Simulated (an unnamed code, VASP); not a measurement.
# Timings for Y15NbO24: PBE, HSE06 and more

The system is a supercell of composition Y15NbO24 with a charge of +1 per cell. A run at the HSE06 level (40 atoms, 1×1×1 shifted k mesh) took 5.7 min in the unnamed code, on 8 threads of an Arm Neoverse V1, building on an earlier run.

Cell: 40 atoms, edges of 9.229 Å, angles of 109.5°, 15.13 Å³ per atom. Single points with forces, run with the unnamed code. Settings: a 1×1×1 shifted k mesh; spin-polarised; total moment held. Hardware for each run: 8 threads of an Arm Neoverse V1.

| Method | Basis | Gap (eV) | Largest force (eV/Å) | Net moment (μB) | Wall time | Notes |
| --- | --- | --- | --- | --- | --- | --- |
| PBE | PAW (an earlier set), 550 eV | 0.19 | 0.025 | 1.00 | 22 s |  |
| r²SCAN | PAW (an earlier set), 500 eV | 0.61 | 0.091 | 1.00 | 44 s |  |
| HSE06 | PAW (an earlier set), 420 eV | 1.94 | 0.191 | 1.00 | 5.7 min | started from an earlier run; also populations, field gradients and analysis of states |

No ratio to PBE is drawn for r²SCAN or HSE06, since the runs differ in settings.

Cell: 40 atoms, edges of 9.229 Å, angles of 109.5°, 15.13 Å³ per atom. Its atoms' positions may differ from those above. Single points with forces, stress and populations, run with VASP 6.6.1. Settings: plane waves to 520 eV with PAW (Nb_sv, O, Y_sv); a 1×1×1 shifted k mesh; spin-polarised; symmetry off; total moment held.

| Method | Largest force (eV/Å) | Net moment (μB) | Hardware | Notes |
| --- | --- | --- | --- | --- |
| PBE | 2.664 | 1.00 | 1 × NVIDIA H100 + 1 MPI rank, AMD EPYC 7R13 (Zen 3) | also field gradients |
| PBE0 | 2.946 | 1.00 | 1 × NVIDIA H100 + 4 MPI ranks, AMD EPYC 7R13 (Zen 3) | PRECFOCK = Fast; also fields on a grid |

The forces show that the atoms are well away from equilibrium.

The HSE06 run was launched with `dft run input.yaml --threads 8 --pin off --max-ram 18841MiB --backend cpu --events-out ev --progress --plain --runs-dir out`.

Each time is the wall time of a single run on a shared host, where other jobs can slow it. The times of the unnamed code are those of a development build of December 2026. With spin, its times can include a search for a lower state. Gaps lie between the cell's highest filled and lowest empty level on the k mesh. The 1×1×1 mesh is coarse, and a denser one would cost more. The results hold for the settings shown, and need not be converged.
